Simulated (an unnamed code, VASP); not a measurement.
# Timings for LuBi: PBE, HSE06 and more

The system is a crystal of composition LuBi. A run at the HSE06 level (2 atoms, 6×6×6 k mesh) finished in 97 s in the unnamed code, on 2 threads of an Arm Neoverse N1.

Cell: 2 atoms, space group Fm-3m, edges of 4.387 Å, angles of 60°, 29.85 Å³ per atom. Single points with forces and stress, run with the unnamed code. Settings: a 6×6×6 k mesh; no spin polarisation.
- PBE (plane waves to 420 eV with PAW): 1.1 s on 4 threads of an Arm Neoverse N1; no gap, pressure 1.0 GPa
- r²SCAN (plane waves to 500 eV with PAW): 1.2 s on 4 threads of an Arm Neoverse V2; no gap, pressure 0.0 GPa
- HSE06 (plane waves to 420 eV with PAW): 97 s on 2 threads of an Arm Neoverse N1; no gap, pressure 0.4 GPa

No ratio to PBE is drawn for r²SCAN or HSE06, since the runs differ in hardware or settings.

Starting cell: 2 atoms, space group Fm-3m, edges of 4.387 Å, angles of 60°, 29.85 Å³ per atom. Relaxations of cell and atoms, computed with VASP 6.6.1. Settings: plane waves to 600 eV with PAW (Bi_d, Lu); no spin polarisation.
- PBEsol (16×16×16 mesh): relaxed volume 28.89 Å³/atom, no gap
- r²SCAN (12×12×12 mesh): relaxed volume 29.92 Å³/atom, no gap

No cost ratio is given, since the runs differ in hardware and settings.

The HSE06 run was launched with `dft run input.yaml --threads 2 --pin off --max-ram 2211MiB --backend cpu --events-out ev --progress --plain --runs-dir out`.

Times are wall-clock times, each measured once on a shared host, where other jobs can slow it. The times of the unnamed code are those of a development build of December 2026. Results belong to these settings; their convergence is not shown here.
